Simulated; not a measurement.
The cost of calculations on C4H12CuN2P

C4H12CuN2P has 20 atoms, and is taken here as neutral and with spin multiplicity 3, which need not be its ground state. A run at the PBE0-D4/def2-TZVP level (340 basis functions) needed 44 s, on 4 threads of an Arm Neoverse N1.

Neighbour distances include: Cu–P 2.13 Å, Cu–N 2.04 Å, Cu–C 2.44 Å, C–N 1.34 to 1.44 Å. Single points, run with an electronic-structure code. Settings: def2-TZVP (340 functions); unrestricted; no search from other starts. Each one ran with 4 threads of an Arm Neoverse N1.

Method     Energy (hartree)  Wall time  Notes
PBE-D4     −2250.31556       23 s       started from an earlier run
r²SCAN-D4  −2250.85571       50 s       started from an earlier run
PBE0-D4    −2250.34879       44 s

No ratio to PBE-D4 is drawn for r²SCAN-D4 or PBE0-D4, because of different settings or a start from an earlier run.

The PBE0-D4 run was launched with:
    dft run in.yaml --threads 4 --pin off --events-out ev --progress --plain --max-ram 4787MiB

Each time is the wall time of a single run on a host shared with other jobs, which makes it rough. The program was a development build of December 2026, and later builds may differ in speed. Results belong to these settings; their convergence is not shown here.
